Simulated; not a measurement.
# Timings for Al2B: PBE, RPA@PBE and more

Al2B has 3 atoms, and is taken here as neutral and with spin multiplicity 2. A run at the RPA@PBE/cc-pVTZ level (98 basis functions) needed 8.0 s, on one NVIDIA H100 GPU and 2 threads of an AMD EPYC 7R13 (Zen 3). Every run below took under a minute.

Neighbour distances: Al–Al 2.95 Å, Al–B 2.08 Å. Single points, computed with an electronic-structure code. Settings: cc-pVTZ (98 functions); unrestricted.

| Method | Energy (hartree) | Correlation energy (hartree) | Dipole (D) | Wall time | Hardware | Notes |
| --- | --- | --- | --- | --- | --- | --- |
| PBE | −509.26615 | – | – | 8.5 s | 1 × NVIDIA H100 + 2 threads, AMD EPYC 7R13 (Zen 3) |  |
| r²SCAN | −509.50230 | – | 1.28 | 21 s | 1 × NVIDIA H100 + 2 threads, AMD EPYC 7R13 (Zen 3) | also forces |
| HF | −508.40189 | – | – | 15 s | 1 thread, AMD EPYC 7R13 (Zen 3) |  |
| B3LYP | −509.61010 | – | – | 8.0 s | 1 × NVIDIA H100 + 2 threads, AMD EPYC 7R13 (Zen 3) |  |
| PBE0 | −509.30807 | – | 1.51 | 6.0 s | 1 × NVIDIA H100 + 2 threads, AMD EPYC 7R13 (Zen 3) | also forces |
| ωB97M-V | −509.51872 | – | 1.93 | 14 s | 1 × NVIDIA H100 + 2 threads, AMD EPYC 7R13 (Zen 3) | also forces |
| PBE-QIDH | −509.10956 | – | – | 14 s | 1 × NVIDIA H100 + 2 threads, AMD EPYC 7R13 (Zen 3) | 11 frozen orbitals |
| RPA@PBE | −508.75443 | −0.40358 | – | 8.0 s | 1 × NVIDIA H100 + 2 threads, AMD EPYC 7R13 (Zen 3) | 11 frozen orbitals |

No ratio to PBE is drawn for the higher levels, because of different settings or searches for a lower state. ⟨S²⟩ of the unrestricted determinant reaches 2.21, against 0.75 for a pure spin state.

The RPA@PBE run was launched with `dft run in.yaml --threads 2 --pin off --events-out ev --progress --plain --max-ram 16896MiB --backend cuda --devices 0, --max-vram 18GiB`.

Times are wall-clock times, each measured once on a host shared with other jobs, which makes it rough. Other jobs may have used the GPU too. The program was a development build of December 2026, and later builds may differ in speed. Unless noted, its times include a search for a lower state from other starts. Results belong to these settings; their convergence is not shown here.
